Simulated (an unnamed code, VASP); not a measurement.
# How long does r²SCAN take for Ag3Si27H3?

The system is a slab of composition Ag3Si27H3. A relaxation of the atoms at the r²SCAN level (33 atoms, 5×5×1 k mesh) took 3.4 min in the unnamed code, on 8 threads of an Arm Neoverse N1.

Starting cell: 33 atoms, edges of 6.490, 6.490 and 27.823 Å, angles of 90°, 90° and 120°. Relaxation of the atoms, computed with the unnamed code. Further output: fields on a grid. Settings: plane waves to 500 eV with PAW; a 5×5×1 k mesh; no spin polarisation. r²SCAN took 3.4 min on 8 threads of an Arm Neoverse N1. Result: no gap.

Another structure of this composition, at the start: 33 atoms, edges of 6.520, 6.520 and 27.882 Å, angles of 90°, 90° and 120°. Relaxation of the atoms, computed with VASP 6.6.1. Settings: plane waves to 450 eV with PAW (Ag, H, Si); a 5×5×1 k mesh; no spin polarisation; PBE. Result: no gap.

The r²SCAN run was launched with `dft run input.yaml --threads 8 --pin off --max-ram 12288MiB --backend cpu --events-out ev --progress --plain --runs-dir out`.

Times are wall-clock times, each measured once on a host shared with other jobs, which makes it rough. The times of the unnamed code are those of a development build of December 2026. The results hold for the settings shown, and need not be converged.
